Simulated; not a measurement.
# Timings for AgZnF3: PBEsol and r²SCAN

The system is a crystal of composition AgZnF3. A relaxation of cell and atoms at the r²SCAN+rVV10 level (5 atoms, 6×6×6 k mesh) needed 72 s, on 2 threads of an Arm Neoverse V2.

Starting cell: 5 atoms, space group R3m, edges of 3.994 Å, angles of 89.6°, 12.74 Å³ per atom. Relaxation of cell and atoms, computed with an electronic-structure code. Further output: fields on a grid. Settings: plane waves to 500 eV with PAW; a 6×6×6 k mesh; no spin polarisation. r²SCAN+rVV10 took 72 s on 2 threads of an Arm Neoverse V2. Result: relaxed volume 12.46 Å³/atom, gap 1.94 eV.

Starting cell: 5 atoms, space group R3m, edges of 8.004 Å, angles of 23°, 13.76 Å³ per atom. Relaxation of cell and atoms, computed with an electronic-structure code. Settings: plane waves to 420 eV with PAW; an 8×8×8 k mesh; no spin polarisation. PBEsol took 3.6 min on 2 threads of an Intel Xeon at 2.5 GHz (Skylake/Cascade Lake). Result: relaxed volume 13.24 Å³/atom, no gap.

The r²SCAN+rVV10 run was launched with `dft run input.yaml --threads 2 --pin off --max-ram 2211MiB --backend cpu --events-out ev --progress --plain --runs-dir out`.

Each time is the wall time of a single run on a shared host, where other jobs can slow it. The times of the program are those of a development build of December 2026. Gaps are read on the k mesh, which can miss the band edges. Results belong to these settings; their convergence is not shown here.
